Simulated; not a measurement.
The cost of calculations on C2H5NTe

C2H5NTe (SMILES C=C(N)[TeH]) has 9 atoms, and is taken here as neutral and with spin multiplicity 1. A run at the CCSD(T)/def2-TZVPP level (213 basis functions) needed 79 s, on 4 threads of an Arm Neoverse V2.

Neighbour distances include: C–Te 2.11 Å, C–N 1.38 Å, C–C 1.33 Å, Te–H 1.66 Å. Single points, run with an electronic-structure code. Settings: core potential. Each one ran with 4 threads of an Arm Neoverse V2.

Method     Basis                       Energy (hartree)  Correlation energy (hartree)  HOMO–LUMO gap (eV)  Dipole (D)  Wall time  Notes
PBE-D4     def2-TZVPP (213 functions)  −401.84647        –                             3.56                1.68        1.6 s      also forces
r²SCAN-D4  def2-TZVPP (213 functions)  −402.04380        –                             3.96                1.72        3.0 s      also forces
B3LYP-D4   def2-TZVPP (213 functions)  −402.12358        –                             4.99                1.60        2.6 s      also forces
PBE0-D4    def2-TZVPP (213 functions)  −401.87280        –                             5.43                –           1.7 s
ωB97X-V    def2-TZVPP (213 functions)  −401.95743        –                             9.66                –           4.6 s
B2PLYP     def2-TZVPP (213 functions)  −401.72304        –                             –                   –           3.3 s      7 frozen orbitals
MP2        def2-QZVPP (403 functions)  −401.32393        −1.20486                      –                   –           11 s       7 frozen orbitals
CCSD(T)    def2-TZVPP (213 functions)  −401.15626        −1.04542                      –                   –           79 s       7 frozen orbitals

With matching settings and hardware, r²SCAN-D4/def2-TZVPP took about 1.9 times as long as PBE-D4/def2-TZVPP, and B3LYP-D4/def2-TZVPP about 1.7 times. No ratio to PBE-D4/def2-TZVPP is drawn for the other higher levels, since the runs differ in settings.

The CCSD(T)/def2-TZVPP run was launched with:
    dft run in.yaml --threads 4 --pin off --events-out ev --progress --plain --max-ram 10444MiB

Times are wall-clock times, each measured once on a shared host, where other jobs can slow it. The program was a development build of December 2026, and later builds may differ in speed. Unless noted, its times include a search for a lower state from other starts. The results hold for the settings shown, and need not be converged.
